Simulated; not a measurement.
# CH10GeSi2 at 3 levels of theory: results, times and hardware

CH10GeSi2 (SMILES C[SiH2][SiH2][GeH3]) has 14 atoms, and is taken here as neutral and with spin multiplicity 1. A run at the CCSD(T)/def2-SVP level (132 basis functions) needed 16 s, on 2 threads of an Intel Xeon Platinum 8375C (Ice Lake). Every run below took under a minute.

Neighbour distances include: Ge–Si 2.38 Å, Si–Si 2.35 Å, Si–C 1.88 Å, Ge–H 1.54 Å. Single points, run with an electronic-structure code. Each run used 2 threads of an Intel Xeon Platinum 8375C (Ice Lake).
- MP2 (def2-TZVPP, 303 functions; 20 frozen orbitals): 9.3 s; energy −2697.66324 hartree, correlation energy −0.70202 hartree
- CCSD(T) (def2-SVP, 132 functions; 20 frozen orbitals): 16 s; energy −2697.12340 hartree, correlation energy −0.67548 hartree

No ratio is drawn from the two times, since the runs differ in settings.

Another geometry was used too. Neighbour distances include: Ge–Si 2.34 Å, Si–Si 2.32 Å, Si–C 1.90 Å, Ge–H 1.50 Å. Single point, computed with an electronic-structure code. Settings: def2-SVP (132 functions); no search from other starts. r²SCAN-D4 took 1.9 s on 2 threads of an Intel Xeon Platinum 8375C (Ice Lake). Result: energy −2699.54457 hartree.

The CCSD(T)/def2-SVP run was launched with `dft run input.yaml --threads 2 --pin off --max-ram 4350MiB --events-out events.jsonl --progress --plain --runs-dir runs`.

Times are wall-clock times, each measured once on a shared host, where other jobs can slow it. The times of the program are those of a development build of December 2026. Unless noted, its times include a search for a lower state from other starts. The results hold for the settings shown, and need not be converged.
